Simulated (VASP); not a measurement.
# Timings for K2RuAuF6: PBE, r²SCAN and more

The system is a crystal of composition K2RuAuF6. A run at the r²SCAN+U level (10 atoms, 5×5×5 k mesh) finished in 18 min in VASP, with 1 MPI rank on an Intel Xeon Platinum 8488C (Sapphire Rapids).

Starting cell: 10 atoms, space group Fm-3m, edges of 6.284 Å, angles of 60°, 17.55 Å³ per atom. Relaxations of cell and atoms, run with VASP 6.6.1. Further output: populations. Settings: plane waves to 600 eV with PAW (Au, F, K_sv, Ru_pv); spin-polarised.

| Method | k mesh | Relaxed volume (Å³/atom) | Gap (eV) | Net moment (μB) | Wall time | Hardware |
| --- | --- | --- | --- | --- | --- | --- |
| PBE | 5×5×5 | 17.44 | none | 1.00 | 17 min | 1 MPI rank, Intel Xeon (Emerald Rapids) |
| PBEsol | 4×4×4 | 16.48 | none | 1.07 | 22 min | 1 MPI rank, Intel Xeon |

No cost ratio is given, since the runs differ in hardware and settings.

Another cell: 10 atoms, space group Fm-3m, edges of 6.376 Å, angles of 60°, 18.33 Å³ per atom. Single point with forces, stress and populations, computed with VASP 6.6.1. Settings: plane waves to 660 eV with PAW (Au, F, K_sv, Ru_pv); a 5×5×5 k mesh; spin-polarised. r²SCAN+U (U = 4.5 eV on Ru) took 18 min with 1 MPI rank on an Intel Xeon Platinum 8488C (Sapphire Rapids). Result: pressure −5.8 GPa, largest force 0.732 eV/Å, net moment 0.88 μB.

The forces show that the atoms are well away from equilibrium. The time of r²SCAN+U includes a first step with PBE, which took 5.5 min.

Each step of the r²SCAN+U run was launched with `mpirun -np 1 vasp_std > vasp.out`.

Times are wall-clock times, each measured once on a shared host, where other jobs can slow it. The results hold for the settings shown, and need not be converged.
